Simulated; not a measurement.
# K6S3: results and run times by method

K6S3 has 9 atoms, and is taken here as neutral and with spin multiplicity 1. A run at the RPA@PBE/def2-TZVP level (309 basis functions) needed 51 s, on 4 threads of an Arm Neoverse N1, building on an earlier run. Every run below took under five minutes.

Neighbour distances: K–K 3.82 to 4.56 Å, K–S 2.93 to 3.18 Å, S–S 2.22 Å. Single points, computed with an electronic-structure code. Settings: no search from other starts. Each one ran with 4 threads of an Arm Neoverse N1.

| Method | Basis | Energy (hartree) | Correlation energy (hartree) | HOMO–LUMO gap (eV) | Dipole (D) | Wall time | Notes |
| --- | --- | --- | --- | --- | --- | --- | --- |
| PBE-D4 | def2-TZVP (309 functions) | −4792.63109 | – | 0.28 | 8.10 | 27 s | started from an earlier run; also forces |
| B97M-V | def2-TZVP (309 functions) | −4793.22642 | – | 0.30 | – | 1.7 min | started from an earlier run |
| r²SCAN-D4 | def2-TZVP (309 functions) | −4794.14164 | – | 0.58 | – | 49 s | started from an earlier run |
| HF | 6-31G (201 functions) | −4787.49829 | – | 2.02 | – | 12 s |  |
| B3LYP-D4 | 6-31G (201 functions) | −4794.26699 | – | 0.62 | – | 29 s |  |
| PBE0-D4 | def2-TZVP (309 functions) | −4793.00607 | – | 0.85 | – | 43 s | started from an earlier run |
| r²SCANh-D4 | def2-TZVP (309 functions) | −4794.13833 | – | 0.80 | – | 73 s | started from an earlier run |
| PBE-QIDH | def2-TZVP (309 functions) | −4792.14404 | – | – | – | 58 s | 45 frozen orbitals; started from an earlier run |
| MP2 | def2-TZVP (309 functions) | −4789.35639 | −1.54909 | – | – | 46 s | 45 frozen orbitals; started from an earlier run |
| RPA@PBE | def2-TZVP (309 functions) | −4790.16877 | −2.44087 | – | – | 51 s | 45 frozen orbitals; started from an earlier run |

At the same numerical settings on the same kind of machine, B3LYP-D4/6-31G took about 2.5 times as long as HF/6-31G. No ratio to HF/6-31G is drawn for the other higher levels, since the runs differ in settings.

The RPA@PBE/def2-TZVP run was launched with `dft run in.yaml --threads 4 --pin off --events-out ev --progress --plain --max-ram 8704MiB`.

Each time is the wall time of a single run on a host shared with other jobs, which makes it rough. The times of the program are those of a development build of December 2026. The results hold for the settings shown, and need not be converged.
